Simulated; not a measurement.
# The cost of calculations on C4H6F2S2

C4H6F2S2 (SMILES FC1(F)CCSSC1) has 14 atoms, and is taken here as neutral and with spin multiplicity 1. A run at the CCSD(T)/def2-SVP level (150 basis functions) needed 51 s, on 4 threads of an Arm Neoverse V1. Every run below took under a minute.

Neighbour distances include: S–S 2.10 Å, C–S 1.83 Å, C–F 1.37 Å, C–C 1.52 to 1.53 Å. Single points, computed with an electronic-structure code. Each run used 4 threads of an Arm Neoverse V1.
- MP2 (def2-TZVPP, 354 functions; 16 frozen orbitals): 14 s; energy −1150.59613 hartree, correlation energy −1.51004 hartree
- CCSD(T) (def2-SVP, 150 functions; 16 frozen orbitals): 51 s; energy −1149.65871 hartree, correlation energy −1.27581 hartree

No cost ratio is given, since the runs differ in settings.

Another geometry was used too. Neighbour distances include: S–S 2.03 Å, C–S 1.83 to 1.85 Å, C–F 1.37 Å, C–C 1.52 to 1.53 Å. Single point, computed with an electronic-structure code. Settings: def2-SVP (150 functions); no search from other starts. r²SCAN-D4 took 2.8 s on 4 threads of an Arm Neoverse V1. Result: energy −1151.37103 hartree.

The CCSD(T)/def2-SVP run was launched with `dft run input.yaml --threads 4 --pin off --max-ram 7830MiB --events-out events.jsonl --progress --plain --runs-dir runs`.

Each time is the wall time of a single run on a shared host, where other jobs can slow it. The times of the program are those of a development build of December 2026. Unless noted, its times include a search for a lower state from other starts. The results hold for the settings shown, and need not be converged.
